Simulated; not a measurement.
# How long does r²SCAN take for WF6?

The system is a crystal of composition WF6. A run at the r²SCAN level (7 atoms, 6×6×6 k mesh) finished in 12 s, on 1 thread of an Intel Xeon 6975P-C (Granite Rapids).

Cell: 7 atoms, space group R-3, edges of 5.975 Å, angles of 56.8°, 19.96 Å³ per atom. Single points with forces and stress, run with an electronic-structure code. Settings: a 6×6×6 k mesh; no spin polarisation. Each run used 1 thread of an Intel Xeon 6975P-C (Granite Rapids).

| Method | Basis | Gap (eV) | Pressure (GPa) | Largest force (eV/Å) | Wall time | Notes |
| --- | --- | --- | --- | --- | --- | --- |
| PBE | PAW, 420 eV | 5.18 | 0.0 | 0.002 | 81 s | also bands on a path, DOS, Bader charges, populations and fields on a grid |
| r²SCAN | PAW, 500 eV | 5.59 | −3.0 | 0.594 | 12 s |  |

No cost ratio is given, since the runs differ in settings.

The r²SCAN run was launched with `dft run input.yaml --threads 1 --pin off --max-ram 2560MiB --backend cpu --events-out ev --progress --plain --runs-dir out`.

Times are wall-clock times, each measured once on a shared host, where other jobs can slow it. The times of the program are those of a development build of December 2026. Gaps are read on the k mesh, which can miss the band edges. The results hold for the settings shown, and need not be converged.
